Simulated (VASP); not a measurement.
# BaAlSn at 3 levels of theory: results, times and hardware

The system is a crystal of composition BaAlSn. A relaxation of cell and atoms at the r²SCAN level (3 atoms, 7×7×6 k mesh) needed 13 min in VASP, with 1 MPI rank on an Intel Xeon (Emerald Rapids).

Starting cell: 3 atoms, space group P-6m2, edges of 4.697, 4.697 and 5.177 Å, angles of 90°, 90° and 120°, 32.97 Å³ per atom. Relaxations of cell and atoms, computed with VASP 6.6.1. Settings: no spin polarisation.
- LDA (plane waves to 500 eV with PAW (Al, Ba_sv, Sn_d); 7×7×6 mesh): 2.2 min with 1 MPI rank on an Intel Xeon (Emerald Rapids); relaxed volume 30.46 Å³/atom, no gap
- PBEsol-D3(BJ) (plane waves to 500 eV with PAW (Al, Ba_sv, Sn_d); 7×7×6 mesh): 3.5 min with 1 MPI rank on an Intel Xeon (Emerald Rapids); relaxed volume 30.09 Å³/atom, no gap
- r²SCAN (plane waves to 550 eV with PAW (Al, Ba_sv, Sn_d); 7×7×6 mesh): 13 min with 1 MPI rank on an Intel Xeon (Emerald Rapids); relaxed volume 32.56 Å³/atom, no gap
- r²SCAN (plane waves to 550 eV with PAW (Al, Ba_sv, Sn_d); 12×12×8 mesh): 78 min with 1 MPI rank on an AMD EPYC (Zen 3); relaxed volume 32.67 Å³/atom, no gap

No ratio to LDA is drawn for r²SCAN (7×7×6 mesh) or r²SCAN (12×12×8 mesh), since the runs differ in hardware or settings. The times of r²SCAN (7×7×6 mesh) and r²SCAN (12×12×8 mesh) include a first relaxation with PBE, which took 2.4 min and 11 min.

Each step of the r²SCAN (7×7×6 mesh) run was launched with `mpirun -np 1 vasp_std > vasp.out`.

Each time is the wall time of a single run on a host shared with other jobs, which makes it rough. Results belong to these settings; their convergence is not shown here.
